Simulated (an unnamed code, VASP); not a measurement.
# BeYCl5: results and run times by method

The system is a crystal of composition BeYCl5. A relaxation of cell and atoms at the r²SCAN+rVV10 level (7 atoms, 6×6×6 k mesh) needed 74 s in the unnamed code, on 4 threads of an Arm Neoverse V2.

Starting cell: 7 atoms, space group Immm, edges of 6.719 Å, angles of 135.1°, 103° and 93.8°, 28.14 Å³ per atom. Relaxation of cell and atoms, computed with the unnamed code. Further output: fields on a grid. Settings: plane waves to 500 eV with PAW; a 6×6×6 k mesh; no spin polarisation. r²SCAN+rVV10 took 74 s on 4 threads of an Arm Neoverse V2. Result: relaxed volume 28.57 Å³/atom, gap 4.17 eV.

The cell is the same as at the start above. Single point with forces, stress and fields on a grid, computed with VASP 6.6.1. Settings: plane waves to 520 eV with PAW (Be, Cl, Y_sv); a 6×6×6 k mesh; no spin polarisation; PBEsol. Result: gap 3.57 eV, pressure 0.0 GPa.

The r²SCAN+rVV10 run was launched with `dft run input.yaml --threads 4 --pin off --max-ram 4608MiB --backend cpu --events-out ev --progress --plain --runs-dir out`.

Each time is the wall time of a single run on a host shared with other jobs, which makes it rough. The times of the unnamed code are those of a development build of December 2026. Gaps are read on the k mesh, which can miss the band edges. The results hold for the settings shown, and need not be converged.
